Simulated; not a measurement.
# BeTa2: results and run times by method

The system is a crystal of composition BeTa2. A relaxation of cell and atoms at the r²SCAN level (6 atoms, 10×10×10 k mesh) needed 2.8 min, on 1 thread of an Arm Neoverse V1.

Starting cell: 6 atoms, space group I4/mcm, edges of 4.911 Å, angles of 104.4°, 104.4° and 120.1°, 14.80 Å³ per atom. Relaxations of cell and atoms, run with an electronic-structure code. Settings: a 10×10×10 k mesh; no spin polarisation.

| Method | Basis | Relaxed volume (Å³/atom) | Gap (eV) | Wall time | Hardware |
| --- | --- | --- | --- | --- | --- |
| PBE | PAW, 420 eV | 14.89 | none | 80 s | 1 thread, Arm Neoverse V2 |
| r²SCAN | PAW, 500 eV | 14.74 | none | 2.8 min | 1 thread, Arm Neoverse V1 |

No ratio is drawn from the two times, since the runs differ in hardware and settings.

The r²SCAN run was launched with `dft run input.yaml --threads 1 --pin off --max-ram 2560MiB --backend cpu --events-out ev --progress --plain --runs-dir out`.

Each time is the wall time of a single run on a shared host, where other jobs can slow it. The times of the program are those of a development build of December 2026. The results hold for the settings shown, and need not be converged.
